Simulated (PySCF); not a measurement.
# Timings for C6H7F: mPW1PW91 and PBE0

C6H7F (SMILES FCC1=CCC=C1) has 14 atoms, and is taken here as neutral and with spin multiplicity 1. An NMR calculation at the PBE0/pcSseg-1 level (154 basis functions) needed 20 s in PySCF, on 1 thread of an Arm Neoverse V1.

Neighbour distances: C–F 1.37 Å, C–C 1.34 to 1.49 Å, C–H 1.07 to 1.10 Å. NMR calculations, computed with PySCF 2.14.0 (with in-house routines). Settings: pcSseg-1 (154 functions); density fitting. Hardware for each run: 1 thread of an Arm Neoverse V1.
- PBE0 (also field gradients and fields on a grid): 20 s; mean C shielding 70.8 ppm, mean H shielding 26.33 ppm, HOMO–LUMO gap 5.92 eV
- mPW1PW91 (continuum solvent, dichloromethane): 14 s; mean C shielding 69.4 ppm, mean H shielding 26.21 ppm, HOMO–LUMO gap 5.97 eV

No ratio is drawn from the two times, since the runs differ in settings.

Times are wall-clock times, each measured once on a host shared with other jobs, which makes it rough. The results hold for the settings shown, and need not be converged.
